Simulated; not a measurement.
# How long does PBE0 take for C3HF2?

C3HF2 (SMILES [CH-]=C=C(F)F) has 6 atoms, and is taken here with a charge of −1 and with spin multiplicity 1. A run at the PBE0/def2-TZVPD level (200 basis functions) needed 2.0 s, on 1 thread of an Intel Xeon 6975P-C (Granite Rapids). Every run below took under ten seconds.

Neighbour distances: C–F 1.44 Å, C–C 1.22 to 1.40 Å, C–H 1.06 Å. Single points, computed with an electronic-structure code. Each run used 2 threads of an Arm Neoverse V1.
- r²SCAN-D4 (def2-SVPD, 114 functions; no search from other starts): 1.5 s; energy −314.12406 hartree
- HF (STO-3G, 26 functions): 0.10 s; energy −308.55763 hartree

No ratio is drawn from the two times, since the runs differ in settings.

Another geometry was used too. Neighbour distances: C–F 1.33 Å, C–C 1.23 to 1.36 Å, C–H 1.07 Å. Single point, computed with an electronic-structure code. Settings: def2-TZVPD (200 functions); no search from other starts. PBE0 took 2.0 s on 1 thread of an Intel Xeon 6975P-C (Granite Rapids). Result: energy −314.28382 hartree.

The PBE0/def2-TZVPD run was launched with `dft run input.yaml --threads 1 --pin off --max-ram 2610MiB --events-out events.jsonl --progress --plain --runs-dir runs`.

Times are wall-clock times, each measured once on a host shared with other jobs, which makes it rough. The times of the program are those of a development build of December 2026. Unless noted, its times include a search for a lower state from other starts. The results hold for the settings shown, and need not be converged.
